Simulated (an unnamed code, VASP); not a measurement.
# Timings for MgPt2Se3: r²SCAN

The system is a crystal of composition MgPt2Se3. A relaxation of cell and atoms at the r²SCAN+rVV10 level (6 atoms, 6×6×2 k mesh) took 48 min in VASP, with 1 MPI rank on an AMD EPYC (Zen 5).

Starting cell: 6 atoms, space group P3m1, edges of 4.060, 4.060 and 9.744 Å, angles of 90°, 90° and 120°, 23.18 Å³ per atom. Relaxation of cell and atoms, run with VASP 6.6.1. Settings: plane waves to 660 eV with PAW (Mg, Pt, Se); a 6×6×2 k mesh; no spin polarisation. r²SCAN+rVV10 took 48 min with 1 MPI rank on an AMD EPYC (Zen 5). Result: relaxed volume 23.25 Å³/atom, no gap.

The time of r²SCAN+rVV10 includes a first relaxation with PBE, which took 5.9 min.

Starting cell: 12 atoms, space group P1, edges of 8.097, 3.997 and 9.782 Å, angles of 89.1°, 90.2° and 120.2°, 22.79 Å³ per atom. Relaxation of cell and atoms, computed with the unnamed code. Settings: plane waves to 420 eV with PAW; a 6×6×2 k mesh; no spin polarisation; PBEsol on one NVIDIA H100 GPU and 2 threads of an AMD EPYC 7R13 (Zen 3). Result: relaxed volume 20.54 Å³/atom, no gap.

Each step of the r²SCAN+rVV10 run was launched with `mpirun -np 1 vasp_std > vasp.out`.

Times are wall-clock times, each measured once on a shared host, where other jobs can slow it. The results hold for the settings shown, and need not be converged.
